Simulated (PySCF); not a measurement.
How long does PBE0 take for C6H8F3P?

C6H8F3P (SMILES CC1=CCCP1C(F)(F)F) has 18 atoms, and is taken here as neutral and with spin multiplicity 1. An NMR calculation at the PBE0/pcSseg-1 level (217 basis functions) finished in 39 s in PySCF, on 1 thread of an Arm Neoverse V2.

Neighbour distances: C–P 1.84 to 1.89 Å, C–F 1.34 Å, C–C 1.34 to 1.54 Å, C–H 1.10 Å. NMR calculations, run with PySCF 2.14.0 (with in-house routines). Settings: pcSseg-1 (217 functions); density fitting. Each run used 1 thread of an Arm Neoverse V2.

Method   Mean C shielding (ppm)  Mean H shielding (ppm)  HOMO–LUMO gap (eV)  Wall time  Notes
PBE0     97.8                    28.31                   6.66                39 s       continuum solvent, methanol
ωB97X-D  98.4                    28.62                   10.21               53 s

No ratio is drawn from the two times, since the runs differ in settings.

Each time is the wall time of a single run on a host shared with other jobs, which makes it rough. The results hold for the settings shown, and need not be converged.
